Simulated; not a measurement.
# What PBE and RPA@PBE cost for C10H16CrN2O2

C10H16CrN2O2 has 31 atoms, and is taken here as neutral and with spin multiplicity 3, which need not be its ground state. A run at the RPA@PBE/def2-TZVP level (575 basis functions) needed 10 s, on one NVIDIA H100 GPU and 2 threads of an AMD EPYC 7R13 (Zen 3), building on an earlier run.

Neighbour distances include: Cr–O 1.90 Å, Cr–N 1.92 Å, C–O 1.30 Å, C–N 1.35 Å. Single points, computed with an electronic-structure code. Settings: unrestricted; no search from other starts. Each one ran with one NVIDIA H100 GPU and 2 threads of an AMD EPYC 7R13 (Zen 3).

| Method | Basis | Energy (hartree) | Correlation energy (hartree) | Wall time | Notes |
| --- | --- | --- | --- | --- | --- |
| PBE-D4 | def2-TZVP (575 functions) | −1694.50458 | – | 8.5 s | density fitting; started from an earlier run |
| r²SCAN-D4 | def2-TZVP (575 functions) | −1695.12427 | – | 11 s | density fitting; started from an earlier run |
| HF | STO-3G (104 functions) | −1671.03431 | – | 3.1 s |  |
| B3LYP-D4 | def2-TZVP (575 functions) | −1695.56979 | – | 8.0 s | density fitting; started from an earlier run |
| PBE0-D4 | def2-TZVP (575 functions) | −1694.53419 | – | 8.6 s | density fitting; started from an earlier run |
| r²SCANh-D4 | def2-TZVP (575 functions) | −1695.06805 | – | 14 s | density fitting; started from an earlier run |
| MP2 | def2-TZVP (575 functions) | −1693.10747 | −2.84817 | 17 s | 19 frozen orbitals; started from an earlier run |
| RPA@PBE | def2-TZVP (575 functions) | −1694.59881 | −4.65168 | 10 s | 19 frozen orbitals; started from an earlier run |

No ratio to PBE-D4/def2-TZVP is drawn for the higher levels, because of different settings or a start from an earlier run. ⟨S²⟩ of the unrestricted determinant reaches 3.16, against 2.00 for a pure spin state.

The RPA@PBE/def2-TZVP run was launched with `dft run in.yaml --threads 2 --pin off --events-out ev --progress --plain --max-ram 22528MiB --backend cuda --devices 0, --max-vram 18GiB`.

Each time is the wall time of a single run on a host shared with other jobs, which makes it rough. Other jobs may have used the GPU too. The times of the program are those of a development build of December 2026. Results belong to these settings; their convergence is not shown here.
